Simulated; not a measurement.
# GePH: results and run times by method

GePH has 3 atoms, and is taken here as neutral and with spin multiplicity 5, which need not be its ground state. A run at the CCSDTQ/cc-pVDZ level (50 basis functions) took 45 s, on one NVIDIA H100 GPU and 2 threads of an AMD EPYC 7R13 (Zen 3). Every run below took under a minute.

Neighbour distances: Ge–P 2.35 Å, P–H 1.43 Å. Single points, run with an electronic-structure code. Settings: unrestricted.

| Method | Basis | Energy (hartree) | Correlation energy (hartree) | Wall time | Hardware | Notes |
| --- | --- | --- | --- | --- | --- | --- |
| LDA | cc-pVDZ (50 functions) | −2414.32825 | – | 0.72 s | 1 thread, AMD EPYC 7R13 (Zen 3) |  |
| PBE | cc-pVDZ (50 functions) | −2418.30223 | – | 1.1 s | 1 thread, AMD EPYC 7R13 (Zen 3) |  |
| r²SCAN | cc-pVDZ (50 functions) | −2418.74058 | – | 2.5 s | 1 thread, AMD EPYC 7R13 (Zen 3) |  |
| HF | cc-pVDZ (50 functions) | −2416.56577 | – | 0.82 s | 1 thread, AMD EPYC 7R13 (Zen 3) |  |
| B3LYP | cc-pVDZ (50 functions) | −2418.83783 | – | 1.5 s | 1 thread, AMD EPYC 7R13 (Zen 3) |  |
| PBE0 | cc-pVDZ (50 functions) | −2418.38815 | – | 1.7 s | 1 thread, AMD EPYC 7R13 (Zen 3) |  |
| ωB97M-V | cc-pVDZ (50 functions) | −2418.63512 | – | 6.5 s | 1 thread, AMD EPYC 7R13 (Zen 3) |  |
| B2PLYP | cc-pVDZ (50 functions) | −2418.22547 | – | 1.7 s | 1 thread, AMD EPYC 7R13 (Zen 3) | 19 frozen orbitals |
| RPA@PBE | cc-pVDZ (50 functions) | −2416.82345 | −0.28221 | 1.4 s | 1 thread, AMD EPYC 7R13 (Zen 3) | 19 frozen orbitals |
| CCSD(T) | cc-pVDZ (50 functions) | −2416.74207 | −0.17630 | 3.0 s | 1 thread, AMD EPYC 7R13 (Zen 3) | 19 frozen orbitals |
| CCSD(T) | cc-pVTZ (91 functions) | −2416.86864 | −0.21945 | 18 s | 1 thread, AMD EPYC 7R13 (Zen 3) | 19 frozen orbitals; also forces |
| CCSDT(Q) | cc-pVDZ (50 functions) | −2416.74347 | −0.17770 | 11 s | 1 thread, AMD EPYC 7R13 (Zen 3) | 19 frozen orbitals |
| CCSDTQ | cc-pVDZ (50 functions) | −2416.74350 | −0.17773 | 45 s | 1 × NVIDIA H100 + 2 threads, AMD EPYC 7R13 (Zen 3) | 19 frozen orbitals |

No ratio to PBE/cc-pVDZ is drawn for the higher levels, because of different hardware or settings or searches for a lower state. CCSDTQ/cc-pVDZ lies 1.43 millihartree below CCSD(T)/cc-pVDZ.

The CCSDTQ/cc-pVDZ run was launched with `dft run in.yaml --threads 2 --pin off --events-out ev --progress --plain --max-ram 24576MiB --backend cuda --devices 0, --max-vram 18GiB`.

Each time is the wall time of a single run on a host shared with other jobs, which makes it rough. Other jobs may have used the GPU too. The program was a development build of December 2026, and later builds may differ in speed. Unless noted, its times include a search for a lower state from other starts. The results hold for the settings shown, and need not be converged.
